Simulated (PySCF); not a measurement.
# The cost of calculations on C7H10

C7H10 (SMILES CC1=CC2CC2C1) has 17 atoms, and is taken here as neutral and with spin multiplicity 1. A TDDFT calculation at the PBE0/def2-SVPD level (220 basis functions) finished in 37 s in PySCF, on 1 thread of an Arm Neoverse V2. Every run below took under a minute.

Neighbour distances: C–C 1.33 to 1.52 Å, C–H 1.08 to 1.09 Å. TDDFT calculation with polarisability and fields on a grid, run with PySCF 2.14.0 (with in-house routines). Settings: def2-SVPD (220 functions); density fitting. PBE0 (6 singlets and 2 triplets) took 37 s on 1 thread of an Arm Neoverse V2. Result: lowest singlet excitation 6.09 eV, HOMO–LUMO gap 6.89 eV.

Another geometry was used too. Neighbour distances: C–C 1.32 to 1.54 Å, C–H 1.01 to 1.23 Å. TDDFT calculation with polarisability, run with PySCF 2.14.0 (with in-house routines). Settings: def2-SVPD (220 functions); density fitting. ωB97X-D (5 singlets and 2 triplets) took 37 s on 1 thread of an Arm Neoverse V1. Result: lowest singlet excitation 6.21 eV, HOMO–LUMO gap 10.34 eV.

Times are wall-clock times, each measured once on a shared host, where other jobs can slow it. Results belong to these settings; their convergence is not shown here.
